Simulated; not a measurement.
# The cost of calculations on CH3Si3

CH3Si3 (SMILES C1=[Si-][SiH]=[Si-]1.[H+]) has 7 atoms, and is taken here with a charge of −1 and with spin multiplicity 1. A run at the r²SCAN-D4/def2-SVPD level (116 basis functions) needed 4.5 s, on 2 threads of an Arm Neoverse N1.

Neighbour distances: Si–Si 2.30 Å, Si–C 1.85 Å, Si–H 1.51 Å, C–H 1.10 Å. No bond of normal length joins CH2Si3 and H, which come within 2.00 Å. Single points, computed with an electronic-structure code. Each run used 2 threads of an Arm Neoverse N1.

| Method | Basis | Energy (hartree) | HOMO–LUMO gap (eV) | Wall time | Notes |
| --- | --- | --- | --- | --- | --- |
| r²SCAN-D4 | def2-SVPD (116 functions) | −907.90024 | 1.03 | 4.5 s | no search from other starts |
| HF | STO-3G (35 functions) | −895.56040 | – | 0.24 s |  |

No cost ratio is given, since the runs differ in settings. The highest filled level lies above zero in at least one run, where the extra charge is then held only by the finite basis.

The r²SCAN-D4/def2-SVPD run was launched with `dft run input.yaml --threads 2 --pin off --max-ram 4350MiB --events-out events.jsonl --progress --plain --runs-dir runs`.

Each time is the wall time of a single run on a shared host, where other jobs can slow it. The times of the program are those of a development build of December 2026. Unless noted, its times include a search for a lower state from other starts. Results belong to these settings; their convergence is not shown here.
